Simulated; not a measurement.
SbF3 at 10 levels of theory: results, times and hardware

SbF3 has 4 atoms, and is taken here as neutral and with spin multiplicity 3, which need not be its ground state. A run at the CCSD(T)/def2-TZVPP level (143 basis functions) finished in 43 s, on 4 threads of an Arm Neoverse V2, building on an earlier run. Every run below took under a minute.

Neighbour distances: Sb–F 1.91 to 1.98 Å. Single points, computed with an electronic-structure code. Settings: unrestricted; no search from other starts; core potential; started from an earlier run. Each run used 4 threads of an Arm Neoverse V2.

Method     Basis                       Energy (hartree)  Correlation energy (hartree)  Wall time  Notes
PBE-D4     def2-TZVP (143 functions)   −539.56830        –                             1.5 s
B97M-V     def2-TZVP (143 functions)   −539.72987        –                             5.5 s
r²SCAN-D4  def2-TZVP (143 functions)   −539.81498        –                             3.2 s
B3LYP-D4   def2-TZVP (143 functions)   −539.91782        –                             2.1 s
HSE06-D4   def2-TZVP (143 functions)   −539.54157        –                             2.2 s
PBE0-D4    def2-TZVP (143 functions)   −539.55474        –                             2.1 s
PBE-QIDH   def2-TZVP (143 functions)   −539.30542        –                             3.4 s      7 frozen orbitals
MP2        def2-TZVP (143 functions)   −538.69199        −1.07378                      1.8 s      7 frozen orbitals
RPA@PBE    def2-TZVP (143 functions)   −539.11761        −1.58908                      3.3 s      7 frozen orbitals
CCSD(T)    def2-TZVPP (143 functions)  −538.71599        −1.09778                      43 s       7 frozen orbitals

No ratio to PBE-D4/def2-TZVP is drawn for the higher levels, because of different settings or a start from an earlier run.

The CCSD(T)/def2-TZVPP run was launched with:
    dft run in.yaml --threads 4 --pin off --events-out ev --progress --plain --max-ram 3916MiB

Each time is the wall time of a single run on a host shared with other jobs, which makes it rough. The times of the program are those of a development build of December 2026. Results belong to these settings; their convergence is not shown here.
